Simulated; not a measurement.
# GeSi2Cl2F6: results and run times by method

GeSi2Cl2F6 (SMILES F[Si](F)(F)[Ge]([Cl])([Cl])[Si](F)(F)F) has 11 atoms, and is taken here as neutral and with spin multiplicity 3, which need not be its ground state. A run at the B2GP-PLYP/def2-mTZVP level (238 basis functions) needed 4.7 min, on 4 threads of an AMD EPYC 7R13 (Zen 3). Every run below took under five minutes.

Neighbour distances: Ge–Cl 2.15 Å, Ge–Si 2.38 Å, Si–F 1.57 Å. Single point with forces, run with an electronic-structure code. Settings: def2-mTZVP (238 functions); unrestricted. B2GP-PLYP (35 frozen orbitals) took 4.7 min on 4 threads of an AMD EPYC 7R13 (Zen 3). Result: energy −4174.26744 hartree.

Another geometry was used too. Neighbour distances: Ge–Cl 2.40 Å, Ge–Si 2.67 Å, Si–F 1.76 Å. The geometry need not be a minimum. Single point with forces, run with an electronic-structure code. Settings: def2-TZVPP (402 functions); unrestricted. LDA took 17 s on one NVIDIA H100 GPU and 4 threads of an AMD EPYC 7R13 (Zen 3). Result: energy −4163.84790 hartree, dipole 1.17 D.

The B2GP-PLYP/def2-mTZVP run was launched with `dft run in.yaml --threads 4 --pin off --events-out ev --progress --plain --max-ram 46080MiB --backend cpu`.

Times are wall-clock times, each measured once on a host shared with other jobs, which makes it rough. Other jobs may have used the GPU too. The times of the program are those of a development build of December 2026. Unless noted, its times include a search for a lower state from other starts. Results belong to these settings; their convergence is not shown here.
